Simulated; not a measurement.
# What PBE and CCSD(T) cost for CH3BN

CH3BN has 6 atoms, and is taken here as neutral and with spin multiplicity 2. A run at the CCSD(T)/def2-TZVPP level (135 basis functions) needed 75 s, on 2 threads of an Arm Neoverse N1. Every run below took under five minutes.

Neighbour distances: B–N 1.53 Å, B–C 1.37 Å, N–H 1.02 Å. Single points, computed with an electronic-structure code. Settings: def2-TZVPP (135 functions); unrestricted. Hardware for each run: 2 threads of an Arm Neoverse N1.

| Method | Energy (hartree) | Correlation energy (hartree) | Wall time | Notes |
| --- | --- | --- | --- | --- |
| PBE-D4 | −119.18091 | – | 6.0 s |  |
| r²SCAN-D4 | −119.26490 | – | 19 s |  |
| B3LYP-D4 | −119.34895 | – | 10 s |  |
| PBE0-D4 | −119.18613 | – | 11 s |  |
| ωB97M-V | −119.27968 | – | 30 s |  |
| CCSD(T) | −119.07213 | −0.48091 | 75 s | 3 frozen orbitals |

No ratio to PBE-D4 is drawn for the higher levels, because of different settings or searches for a lower state. ⟨S²⟩ of the unrestricted determinant reaches 1.61, against 0.75 for a pure spin state. The T1 diagnostic reaches 0.091, so coupled cluster is less dependable here than usual.

The CCSD(T) run was launched with `dft run in.yaml --threads 2 --pin off --events-out ev --progress --plain --max-ram 4352MiB`.

Each time is the wall time of a single run on a host shared with other jobs, which makes it rough. The times of the program are those of a development build of December 2026. Unless noted, its times include a search for a lower state from other starts. The results hold for the settings shown, and need not be converged.
